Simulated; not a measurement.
# CuB17N17 at 4 levels of theory: results, times and hardware

The system is a supercell of composition CuB17N17. A run at the HSE06 level (35 atoms, 1×1×1 shifted k mesh) took 52 s, on 8 threads of an Arm Neoverse V1, building on an earlier run.

Cell: 35 atoms, edges of 7.465, 7.465 and 6.495 Å, angles of 90°, 90° and 120°, 8.96 Å³ per atom. Single points with forces, computed with an electronic-structure code. Settings: a 1×1×1 shifted k mesh; spin-polarised; total moment held. Hardware for each run: 8 threads of an Arm Neoverse V1.

| Method | Basis | Gap (eV) | Largest force (eV/Å) | Net moment (μB) | Wall time | Notes |
| --- | --- | --- | --- | --- | --- | --- |
| LDA | PAW (an earlier set), 420 eV | 0.45 | 0.308 | 1.00 | 5.1 s |  |
| PBE | PAW (an earlier set), 550 eV | 0.58 | 0.018 | 1.00 | 7.6 s |  |
| r²SCAN | PAW (an earlier set), 500 eV | 0.92 | 0.263 | 1.00 | 12 s |  |
| HSE06 | PAW (an earlier set), 420 eV | 2.10 | 0.791 | 1.00 | 52 s | started from an earlier run; also populations, field gradients and analysis of states |

No ratio to PBE is drawn for r²SCAN or HSE06, since the runs differ in settings. The gap is 1.65 eV wider with HSE06 than with LDA. At one k point in this cell, the results of HSE06 may be off.

The HSE06 run was launched with `dft run input.yaml --threads 8 --pin off --max-ram 19783MiB --backend cpu --events-out ev --progress --plain --runs-dir out`.

Times are wall-clock times, each measured once on a host shared with other jobs, which makes it rough. The program was a development build of December 2026, and later builds may differ in speed. With spin, its times can include a search for a lower state. Gaps lie between the cell's highest filled and lowest empty level on the k mesh. The 1×1×1 mesh is coarse, and a denser one would cost more. The results hold for the settings shown, and need not be converged.
